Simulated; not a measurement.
# Si2HOF at 3 levels of theory: results, times and hardware

Si2HOF (SMILES F[SiH]1[O+]=[Si]1) has 5 atoms, and is taken here with a charge of +1 and with spin multiplicity 2. A run at the CCSD(T)/def2-SVP level (69 basis functions) finished in 6.0 s, on 1 thread of an Intel Xeon 6975P-C (Granite Rapids). Every run below took under ten seconds.

Neighbour distances: Si–Si 2.55 Å, Si–F 1.58 Å, Si–O 1.66 to 1.69 Å, Si–H 1.47 Å. Single points, run with an electronic-structure code. Settings: unrestricted. Hardware for each run: 1 thread of an Intel Xeon 6975P-C (Granite Rapids).
- MP2 (def2-TZVPP, 160 functions; 12 frozen orbitals): 8.1 s; energy −753.30686 hartree, correlation energy −0.65266 hartree
- CCSD(T) (def2-SVP, 69 functions; 12 frozen orbitals): 6.0 s; energy −752.75047 hartree, correlation energy −0.54975 hartree

No ratio is drawn from the two times, since the runs differ in settings.

Another geometry was used too. Neighbour distances: Si–Si 2.60 Å, Si–F 1.58 Å, Si–O 1.64 to 1.65 Å, Si–H 1.43 Å. Single point, computed with an electronic-structure code. Settings: def2-SVP (69 functions); unrestricted; no search from other starts. r²SCAN-D4 took 1.9 s on 1 thread of an Intel Xeon 6975P-C (Granite Rapids). Result: energy −753.94606 hartree.

The CCSD(T)/def2-SVP run was launched with `dft run input.yaml --threads 1 --pin off --max-ram 2610MiB --events-out events.jsonl --progress --plain --runs-dir runs`.

Each time is the wall time of a single run on a shared host, where other jobs can slow it. The program was a development build of December 2026, and later builds may differ in speed. Unless noted, its times include a search for a lower state from other starts. Results belong to these settings; their convergence is not shown here.
